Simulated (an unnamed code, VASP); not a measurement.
# RbMgSbO3: results and run times by method

The system is a crystal of composition RbMgSbO3. A run at the r²SCAN level (6 atoms, 6×6×6 k mesh) took 6.3 min in VASP, with 1 MPI rank on an Intel Xeon (Emerald Rapids).

Cell: 6 atoms, space group R3m, edges of 5.233 Å, angles of 73.8°, 21.50 Å³ per atom. Single points with forces and stress, run with VASP 6.6.1. Settings: a 6×6×6 k mesh; no spin polarisation.

| Method | Basis | Gap (eV) | Pressure (GPa) | Largest force (eV/Å) | Wall time | Hardware |
| --- | --- | --- | --- | --- | --- | --- |
| PBE | PAW (Mg_sv, O, Rb_sv, Sb_d_GW), 840 eV | 2.82 | 0.9 | 0.050 | 3.6 min | 1 MPI rank, AMD EPYC 9R45 (Zen 5) |
| r²SCAN | PAW (Mg, O, Rb_sv, Sb), 660 eV | 3.13 | −1.7 | 0.568 | 6.3 min | 1 MPI rank, Intel Xeon (Emerald Rapids) |

No ratio is drawn from the two times, since the runs differ in hardware and settings. The time of r²SCAN includes a first step with PBE, which took 1.8 min.

The starting cell is the same as above. Relaxations of cell and atoms, computed with the unnamed code. Settings: a 6×6×6 k mesh; no spin polarisation.

| Method | Basis | Relaxed volume (Å³/atom) | Gap (eV) | Notes |
| --- | --- | --- | --- | --- |
| PBE | PAW, 420 eV | 23.03 | 3.17 | also fields on a grid |
| r²SCAN | PAW, 500 eV | 22.21 | 3.59 |  |

Each step of the r²SCAN (VASP) run was launched with `mpirun -np 1 vasp_std > vasp.out`.

Each time is the wall time of a single run on a host shared with other jobs, which makes it rough. The unnamed code was a development build of December 2026. Gaps are read on the k mesh, which can miss the band edges. The results hold for the settings shown, and need not be converged.
